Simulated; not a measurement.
# C2H7NSSi2 at 2 levels of theory: results, times and hardware

C2H7NSSi2 (SMILES C#C[SiH2]N([SiH3])S) has 13 atoms, and is taken here as neutral and with spin multiplicity 1. A run at the r²SCAN-D4/def2-SVP level (131 basis functions) took 1.9 s, on 2 threads of an Intel Xeon 6975P-C (Granite Rapids).

Neighbour distances include: N–S 1.72 Å, Si–N 1.74 to 1.75 Å, Si–C 1.85 Å, C–C 1.20 Å. Single points, run with an electronic-structure code. Hardware for each run: 2 threads of an Intel Xeon 6975P-C (Granite Rapids).

| Method | Basis | Energy (hartree) | HOMO–LUMO gap (eV) | Wall time | Notes |
| --- | --- | --- | --- | --- | --- |
| r²SCAN-D4 | def2-SVP (131 functions) | −1111.73318 | 4.80 | 1.9 s | no search from other starts |
| HF | STO-3G (49 functions) | −1096.95212 | – | 0.24 s |  |

No cost ratio is given, since the runs differ in settings.

The r²SCAN-D4/def2-SVP run was launched with `dft run input.yaml --threads 2 --pin off --max-ram 5220MiB --events-out events.jsonl --progress --plain --runs-dir runs`.

Each time is the wall time of a single run on a host shared with other jobs, which makes it rough. The program was a development build of December 2026, and later builds may differ in speed. Unless noted, its times include a search for a lower state from other starts. The results hold for the settings shown, and need not be converged.
